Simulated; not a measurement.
How long does r²SCAN take for SnSi2H6?

SnSi2H6 (SMILES [SiH3][SiH2][SnH]) has 9 atoms, and is taken here as neutral and with spin multiplicity 3, which need not be its ground state. A run at the r²SCAN-D4/def2-SVP level (92 basis functions) took 3.3 s, on 2 threads of an Intel Xeon Platinum 8259CL (Cascade Lake). Every run below took under ten seconds.

Neighbour distances: Sn–Si 2.58 Å, Si–Si 2.34 Å, Sn–H 1.79 Å, Si–H 1.45 to 1.48 Å. Single points, computed with an electronic-structure code. Settings: unrestricted. Each run used 2 threads of an Intel Xeon Platinum 8259CL (Cascade Lake).

Method     Basis                    Energy (hartree)  Wall time  Notes
r²SCAN-D4  def2-SVP (92 functions)  −796.65699        3.3 s      no search from other starts; core potential
HF         STO-3G (51 functions)    −6537.95329       1.9 s

No cost ratio is given, since the runs differ in settings.

The r²SCAN-D4/def2-SVP run was launched with:
    dft run input.yaml --threads 2 --pin off --max-ram 4350MiB --events-out events.jsonl --progress --plain --runs-dir runs

Each time is the wall time of a single run on a host shared with other jobs, which makes it rough. The program was a development build of December 2026, and later builds may differ in speed. Unless noted, its times include a search for a lower state from other starts. The results hold for the settings shown, and need not be converged.
